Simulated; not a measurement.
# Timings for C5H5GeNS: r²SCAN, CCSD(T) and more

C5H5GeNS (SMILES N#[C][GeH2][c]1cccs1) has 13 atoms, and is taken here as neutral and with spin multiplicity 1. A run at the CCSD(T)/def2-SVP level (159 basis functions) needed 53 s, on 4 threads of an Arm Neoverse V1. Every run below took under a minute.

Neighbour distances include: Ge–C 1.94 Å, C–S 1.73 to 1.74 Å, C–N 1.17 Å, C–C 1.38 to 1.43 Å. Single points, run with an electronic-structure code. Each run used 4 threads of an Arm Neoverse V1.

| Method | Basis | Energy (hartree) | Correlation energy (hartree) | Wall time | Notes |
| --- | --- | --- | --- | --- | --- |
| MP2 | def2-TZVPP (346 functions) | −2721.07774 | −1.40138 | 14 s | 20 frozen orbitals |
| CCSD(T) | def2-SVP (159 functions) | −2720.24251 | −1.24983 | 53 s | 20 frozen orbitals |

No ratio is drawn from the two times, since the runs differ in settings.

Another geometry was used too. Neighbour distances include: Ge–C 1.91 to 1.93 Å, C–S 1.72 to 1.73 Å, C–N 1.14 Å, C–C 1.36 to 1.41 Å. Single point, run with an electronic-structure code. Settings: def2-SVP (159 functions); no search from other starts. r²SCAN-D4 took 2.7 s on 4 threads of an Arm Neoverse V1. Result: energy −2722.71503 hartree.

The CCSD(T)/def2-SVP run was launched with `dft run input.yaml --threads 4 --pin off --max-ram 7830MiB --events-out events.jsonl --progress --plain --runs-dir runs`.

Times are wall-clock times, each measured once on a host shared with other jobs, which makes it rough. The times of the program are those of a development build of December 2026. Unless noted, its times include a search for a lower state from other starts. Results belong to these settings; their convergence is not shown here.
